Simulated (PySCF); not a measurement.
# NaAlF3 at 2 levels of theory: results, times and hardware

NaAlF3 has 5 atoms, and is taken here with a charge of +1 and with spin multiplicity 1. An NMR calculation at the PBE0/pcSseg-1 level (91 basis functions) finished in 2.9 s in PySCF, on 1 thread of an Arm Neoverse V2. Every run below took under ten seconds.

Neighbour distances: Al–F 1.63 to 1.70 Å, Na–F 2.12 Å. NMR calculation, run with PySCF 2.14.0 (with in-house routines). Settings: pcSseg-1 (91 functions); density fitting. PBE0 took 2.9 s on 1 thread of an Arm Neoverse V2. Result: HOMO–LUMO gap 9.65 eV.

The geometry is the same as above. Single point, computed with PySCF 2.14.0 (with in-house routines). Settings: def2-TZVP (162 functions); density fitting. ωB97X-D3(BJ) took 3.7 s on 1 thread of an Arm Neoverse V2. Result: energy −704.48759 hartree, HOMO–LUMO gap 13.78 eV.

Each time is the wall time of a single run on a host shared with other jobs, which makes it rough. Results belong to these settings; their convergence is not shown here.
